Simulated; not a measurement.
The cost of calculations on CH5AlN

CH5AlN has 8 atoms, and is taken here as neutral and with spin multiplicity 2. A run at the CCSD(T)/def2-TZVPP level (174 basis functions) took 3.9 min, on 2 threads of an AMD EPYC 7571. Every run below took under five minutes.

Neighbour distances include: Al–C 2.23 Å, C–N 1.22 Å, Al–H 1.60 Å, N–H 1.02 Å. Single points, computed with an electronic-structure code. Settings: def2-TZVPP (174 functions); unrestricted. Each run used 2 threads of an AMD EPYC 7571.

Method     Energy (hartree)  Correlation energy (hartree)  Wall time  Notes
PBE-D4     −337.97680        –                             12 s
r²SCAN-D4  −338.15102        –                             17 s
B3LYP-D4   −338.27366        –                             11 s
PBE0-D4    −338.00213        –                             13 s
ωB97M-V    −338.16179        –                             37 s
CCSD(T)    −337.59643        −0.50719                      3.9 min    7 frozen orbitals

No ratio to PBE-D4 is drawn for the higher levels, because of different settings or searches for a lower state.

The CCSD(T) run was launched with:
    dft run in.yaml --threads 2 --pin off --events-out ev --progress --plain --max-ram 4352MiB

Times are wall-clock times, each measured once on a host shared with other jobs, which makes it rough. The program was a development build of December 2026, and later builds may differ in speed. Unless noted, its times include a search for a lower state from other starts. The results hold for the settings shown, and need not be converged.
